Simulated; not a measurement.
# How long does r²SCAN take for Ta4WC5?

The system is a crystal of composition Ta4WC5. A run at the r²SCAN level (10 atoms, 12×12×12 k mesh) finished in 2.7 min, on 2 threads of an AMD EPYC (Zen 3). Every run below took under five minutes.

Cell: 10 atoms, space group R-3m, edges of 3.152, 3.152 and 13.040 Å, angles of 83.1°, 83.1° and 60°, 11.11 Å³ per atom. Single points with forces, stress, Bader charges and fields on a grid, run with an electronic-structure code. Settings: plane waves to 500 eV with PAW; a 12×12×12 k mesh; no spin polarisation. Hardware for each run: 2 threads of an AMD EPYC (Zen 3).

| Method | Gap (eV) | Pressure (GPa) | Largest force (eV/Å) | Wall time |
| --- | --- | --- | --- | --- |
| PBE | none | −1.7 | 0.241 | 2.7 min |
| r²SCAN | none | −4.9 | 0.265 | 2.7 min |

No ratio is drawn from the two times, since the runs differ in settings.

The r²SCAN run was launched with `dft run input.yaml --threads 2 --pin off --max-ram 4096MiB --backend cpu --events-out ev --progress --plain --runs-dir out`.

Times are wall-clock times, each measured once on a host shared with other jobs, which makes it rough. The times of the program are those of a development build of December 2026. The results hold for the settings shown, and need not be converged.
